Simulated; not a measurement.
# C2H2O2S at 2 levels of theory: results, times and hardware

C2H2O2S has 7 atoms, and is taken here with a charge of +1 and with spin multiplicity 2. A run at the BHLYP-D3(BJ)/aug-cc-pVTZ level (280 basis functions) needed 38 s, on 2 threads of an Arm Neoverse V1. Every run below took under a minute.

Neighbour distances: C–S 1.79 to 1.81 Å, C–O 1.18 to 1.43 Å, C–H 1.09 Å. Single points, computed with an electronic-structure code. Settings: unrestricted. Hardware for each run: 2 threads of an Arm Neoverse V1.
- B3LYP5 (def2-mTZVP, 114 functions): 6.0 s; energy −625.58943 hartree
- BHLYP-D3(BJ) (aug-cc-pVTZ, 280 functions; also forces): 38 s; energy −625.64448 hartree

No ratio is drawn from the two times, since the runs differ in settings.

The BHLYP-D3(BJ)/aug-cc-pVTZ run was launched with `dft run in.yaml --threads 2 --pin off --events-out ev --progress --plain --max-ram 4352MiB`.

Each time is the wall time of a single run on a shared host, where other jobs can slow it. The times of the program are those of a development build of December 2026. Unless noted, its times include a search for a lower state from other starts. The results hold for the settings shown, and need not be converged.
